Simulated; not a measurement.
The cost of calculations on CF5NOW

CF5NOW has 9 atoms, and is taken here with a charge of −1 and with spin multiplicity 2. A run at the PBE0-D4/def2-TZVPD level (357 basis functions) needed 1.9 min, on 4 threads of an Arm Neoverse V2.

Neighbour distances: W–F 1.87 Å, W–N 1.95 Å, C–O 1.17 Å, C–N 1.22 Å. Single points, computed with an electronic-structure code. Settings: def2-TZVPD (357 functions); unrestricted; no search from other starts; core potential. Hardware for each run: 4 threads of an Arm Neoverse V2.

Method   Energy (hartree)  Wall time  Notes
PBE-D4   −734.50489        26 s       started from an earlier run
LC-ωPBE  −734.72525        33 s       started from an earlier run
PBE0-D4  −734.41963        1.9 min

No ratio to PBE-D4 is drawn for LC-ωPBE or PBE0-D4, because of different settings or a start from an earlier run. The highest filled level lies above zero in at least one run, where the extra charge is then held only by the finite basis.

The PBE0-D4 run was launched with:
    dft run in.yaml --threads 4 --pin off --events-out ev --progress --plain --max-ram 4787MiB

Each time is the wall time of a single run on a shared host, where other jobs can slow it. The times of the program are those of a development build of December 2026. Results belong to these settings; their convergence is not shown here.
